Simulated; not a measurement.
# How long does r²SCAN take for CH4STe?

CH4STe (SMILES C[TeH]=S) has 7 atoms, and is taken here as neutral and with spin multiplicity 1. A run at the r²SCAN-D4/def2-SVP level (78 basis functions) needed 3.9 s, on 1 thread of an Arm Neoverse N1. Every run below took under ten seconds.

Neighbour distances: Te–S 2.25 Å, C–Te 2.17 Å, Te–H 1.68 Å, C–H 1.08 Å. Single points, run with an electronic-structure code. Each run used 1 thread of an Arm Neoverse N1.

| Method | Basis | Energy (hartree) | Wall time | Notes |
| --- | --- | --- | --- | --- |
| r²SCAN-D4 | def2-SVP (78 functions) | −706.58072 | 3.9 s | no search from other starts; core potential |
| HF | STO-3G (45 functions) | −6979.92704 | 0.83 s |  |

No ratio is drawn from the two times, since the runs differ in settings.

The r²SCAN-D4/def2-SVP run was launched with `dft run input.yaml --threads 1 --pin off --max-ram 2610MiB --events-out events.jsonl --progress --plain --runs-dir runs`.

Each time is the wall time of a single run on a host shared with other jobs, which makes it rough. The times of the program are those of a development build of December 2026. Unless noted, its times include a search for a lower state from other starts. Results belong to these settings; their convergence is not shown here.
